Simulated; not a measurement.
# What r²SCAN and CCSD(T) cost for C6H9NS

C6H9NS (SMILES NC1C=CC=C(S)C1) has 17 atoms, and is taken here as neutral and with spin multiplicity 1. A run at the CCSD(T)/def2-SVP level (161 basis functions) took 2.4 min, on 2 threads of an Intel Xeon at 2.5 GHz (Skylake/Cascade Lake). Every run below took under five minutes.

Neighbour distances include: C–S 1.76 Å, C–N 1.45 Å, C–C 1.34 to 1.53 Å, S–H 1.35 Å. Single points, computed with an electronic-structure code. Each run used 2 threads of an Intel Xeon at 2.5 GHz (Skylake/Cascade Lake).

| Method | Basis | Energy (hartree) | Correlation energy (hartree) | Wall time | Notes |
| --- | --- | --- | --- | --- | --- |
| MP2 | def2-TZVPP (385 functions) | −685.86706 | −1.36221 | 56 s | 12 frozen orbitals |
| CCSD(T) | def2-SVP (161 functions) | −685.27056 | −1.22194 | 2.4 min | 12 frozen orbitals |

No ratio is drawn from the two times, since the runs differ in settings.

Another geometry was used too. Neighbour distances include: C–S 1.77 Å, C–N 1.46 Å, C–C 1.33 to 1.53 Å, S–H 1.33 Å. Single point, run with an electronic-structure code. Settings: def2-SVP (161 functions); no search from other starts. r²SCAN-D4 took 8.4 s on 2 threads of an Intel Xeon at 2.5 GHz (Skylake/Cascade Lake). Result: energy −686.42794 hartree, HOMO–LUMO gap 3.34 eV.

The CCSD(T)/def2-SVP run was launched with `dft run input.yaml --threads 2 --pin off --max-ram 5220MiB --events-out events.jsonl --progress --plain --runs-dir runs`.

Each time is the wall time of a single run on a host shared with other jobs, which makes it rough. The program was a development build of December 2026, and later builds may differ in speed. Unless noted, its times include a search for a lower state from other starts. The results hold for the settings shown, and need not be converged.
